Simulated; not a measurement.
# How long does CCSD(T) take for MgSiNH6?

MgSiNH6 has 9 atoms, and is taken here with a charge of +1 and with spin multiplicity 1. A run at the CCSD(T)/def2-TZVPP level (189 basis functions) took 48 s, on 2 threads of an Arm Neoverse V2.

Neighbour distances include: Mg–Si 2.75 Å, Mg–N 1.84 Å, Si–H 1.47 to 1.53 Å, Mg–H 2.10 Å. Single points, computed with an electronic-structure code. Settings: def2-TZVPP (189 functions). Each one ran with 2 threads of an Arm Neoverse V2.

| Method | Energy (hartree) | Correlation energy (hartree) | HOMO–LUMO gap (eV) | Wall time | Notes |
| --- | --- | --- | --- | --- | --- |
| PBE-D4 | −547.35665 | – | – | 1.7 s |  |
| r²SCAN-D4 | −547.62171 | – | – | 3.1 s |  |
| B3LYP-D4 | −547.76547 | – | – | 1.9 s |  |
| PBE0-D4 | −547.41118 | – | 4.03 | 2.0 s |  |
| ωB97M-V | −547.63501 | – | – | 8.0 s |  |
| CCSD(T) | −546.89450 | −0.60777 | – | 48 s | 7 frozen orbitals |

On like hardware and at like settings, r²SCAN-D4 took about 1.8 times as long as PBE-D4, ωB97M-V about 4.7 times and CCSD(T) about 28 times.

The CCSD(T) run was launched with `dft run in.yaml --threads 2 --pin off --events-out ev --progress --plain --max-ram 4352MiB`.

Each time is the wall time of a single run on a shared host, where other jobs can slow it. The times of the program are those of a development build of December 2026. Unless noted, its times include a search for a lower state from other starts. Results belong to these settings; their convergence is not shown here.
